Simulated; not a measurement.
Timings for KYTe2: PBEsol and r²SCAN

The system is a crystal of composition KYTe2. A relaxation of cell and atoms at the r²SCAN+rVV10 level (8 atoms, 6×4×2 k mesh) needed 1.8 min, on 4 threads of an Arm Neoverse V1. Every run below took under five minutes.

Starting cell: 8 atoms, space group Pmmn, edges of 4.387, 6.368 and 9.799 Å, angles of 90°, 34.22 Å³ per atom. Relaxation of cell and atoms, run with an electronic-structure code. Settings: plane waves to 500 eV with PAW; a 6×4×2 k mesh; no spin polarisation. r²SCAN+rVV10 took 1.8 min on 4 threads of an Arm Neoverse V1. Result: relaxed volume 34.89 Å³/atom, gap 1.55 eV.

Starting cell: 8 atoms, space group Pmmn, edges of 4.915, 6.950 and 9.829 Å, angles of 90°, 41.97 Å³ per atom. Relaxation of cell and atoms, run with an electronic-structure code. Settings: plane waves to 420 eV with PAW; a 4×4×2 k mesh; no spin polarisation. PBEsol took 38 s on 4 threads of an Arm Neoverse V1. Result: relaxed volume 34.22 Å³/atom, gap 1.12 eV.

The r²SCAN+rVV10 run was launched with:
    dft run input.yaml --threads 4 --pin off --max-ram 4608MiB --backend cpu --events-out ev --progress --plain --runs-dir out

Each time is the wall time of a single run on a shared host, where other jobs can slow it. The program was a development build of December 2026, and later builds may differ in speed. Gaps are read on the k mesh, which can miss the band edges. The results hold for the settings shown, and need not be converged.
